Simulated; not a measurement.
# Timings for SnGe2: PBE, PBE0 and more

SnGe2 has 3 atoms, and is taken here with a charge of +1 and with spin multiplicity 2. A run at the PBE0-D4/def2-TZVP level (146 basis functions) finished in 9.0 s, on 4 threads of an Arm Neoverse V1, building on an earlier run. Every run below took under a minute.

Neighbour distances: Sn–Ge 2.47 to 3.23 Å, Ge–Ge 2.29 Å. Single points, computed with an electronic-structure code. Settings: def2-TZVP (146 functions); unrestricted; no search from other starts; core potential; started from an earlier run. Hardware for each run: 4 threads of an Arm Neoverse V1.
- PBE-D4: 4.7 s; energy −4367.42161 hartree
- r²SCAN-D4: 17 s; energy −4368.09024 hartree
- PBE0-D4: 9.0 s; energy −4367.51615 hartree

No ratio to PBE-D4 is drawn for r²SCAN-D4 or PBE0-D4, because of a start from an earlier run.

The PBE0-D4 run was launched with `dft run in.yaml --threads 4 --pin off --events-out ev --progress --plain --max-ram 3916MiB`.

Times are wall-clock times, each measured once on a host shared with other jobs, which makes it rough. The program was a development build of December 2026, and later builds may differ in speed. Results belong to these settings; their convergence is not shown here.
